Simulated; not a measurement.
# How long does HSE06 take for Zn47O49?

The system is a supercell of composition Zn47O49 with a charge of +1 per cell. A run at the HSE06 level (96 atoms, 1×1×1 shifted k mesh) finished in 93 s, on one NVIDIA GB200 GPU and 8 threads of an Arm Neoverse V2.

Cell: 96 atoms, edges of 9.690, 11.189 and 10.429 Å, angles of 90°, 11.78 Å³ per atom. Single point with forces, populations and analysis of states, computed with an electronic-structure code. Settings: plane waves to 420 eV with PAW; a 1×1×1 shifted k mesh; spin-polarised; symmetry off. HSE06 took 93 s on one NVIDIA GB200 GPU and 8 threads of an Arm Neoverse V2. Result: gap 0.37 eV, largest force 1.519 eV/Å, net moment 3.00 μB.

The forces show that the atoms are well away from equilibrium.

Starting cell: 96 atoms, edges of 9.690, 11.189 and 10.429 Å, angles of 90°, 11.78 Å³ per atom. Its atoms' positions may differ from those above. Relaxation of the atoms, computed with an electronic-structure code. Further output: populations. Settings: plane waves to 420 eV with PAW; a 1×1×1 shifted k mesh; spin-polarised; symmetry off. PBEsol took 16 s on one NVIDIA GB200 GPU and 8 threads of an Arm Neoverse V2. Result: gap 0.07 eV, net moment 2.94 μB.

The HSE06 run was launched with `dft run in.yaml --threads 8 --pin off --max-ram 118750MiB --runs-dir r --events-out ev --progress --plain --backend cuda --devices 0, --max-vram 170GiB`.

Times are wall-clock times, each measured once on a host shared with other jobs, which makes it rough. Other jobs may have used the GPU too. The program was a development build of December 2026, and later builds may differ in speed. With spin, its times can include a search for a lower state. Gaps lie between the cell's highest filled and lowest empty level on the k mesh. Results belong to these settings; their convergence is not shown here.
